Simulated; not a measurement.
# C3H6AlLi: results and run times by method

C3H6AlLi has 11 atoms, and is taken here as neutral and with spin multiplicity 1. A run at the r²SCAN-D4/def2-SVP level (99 basis functions) finished in 4.5 s, on 2 threads of an AMD EPYC (Zen 3). Every run below took under ten seconds.

Neighbour distances include: Al–C 1.94 Å, Li–Al 2.84 Å, C–C 1.34 to 1.51 Å, Li–C 1.97 Å. Single points, computed with an electronic-structure code. Each one ran with 2 threads of an AMD EPYC (Zen 3).

| Method | Basis | Energy (hartree) | Wall time | Notes |
| --- | --- | --- | --- | --- |
| r²SCAN-D4 | def2-SVP (99 functions) | −367.53228 | 4.5 s | no search from other starts |
| HF | STO-3G (35 functions) | −361.96511 | 0.96 s |  |

No ratio is drawn from the two times, since the runs differ in settings.

The r²SCAN-D4/def2-SVP run was launched with `dft run input.yaml --threads 2 --pin off --max-ram 4350MiB --events-out events.jsonl --progress --plain --runs-dir runs`.

Times are wall-clock times, each measured once on a shared host, where other jobs can slow it. The program was a development build of December 2026, and later builds may differ in speed. Unless noted, its times include a search for a lower state from other starts. The results hold for the settings shown, and need not be converged.
